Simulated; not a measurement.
# C6H6Cl2: results and run times by method

C6H6Cl2 (SMILES ClC1C2CC3C1C23Cl) has 14 atoms, and is taken here as neutral and with spin multiplicity 1. A run at the r²SCAN-D4/def2-SVP level (150 basis functions) took 2.6 s, on 4 threads of an Arm Neoverse V1. Every run below took under ten seconds.

Neighbour distances: C–Cl 1.72 to 1.78 Å, C–C 1.50 to 1.56 Å, C–H 1.08 to 1.09 Å. Single points, run with an electronic-structure code. Each run used 4 threads of an Arm Neoverse V1.
- r²SCAN-D4 (def2-SVP, 150 functions; no search from other starts): 2.6 s; energy −1151.90560 hartree
- HF (STO-3G, 54 functions): 0.24 s; energy −1137.01381 hartree

No cost ratio is given, since the runs differ in settings.

The r²SCAN-D4/def2-SVP run was launched with `dft run input.yaml --threads 4 --pin off --max-ram 7830MiB --events-out events.jsonl --progress --plain --runs-dir runs`.

Times are wall-clock times, each measured once on a host shared with other jobs, which makes it rough. The times of the program are those of a development build of December 2026. Unless noted, its times include a search for a lower state from other starts. Results belong to these settings; their convergence is not shown here.
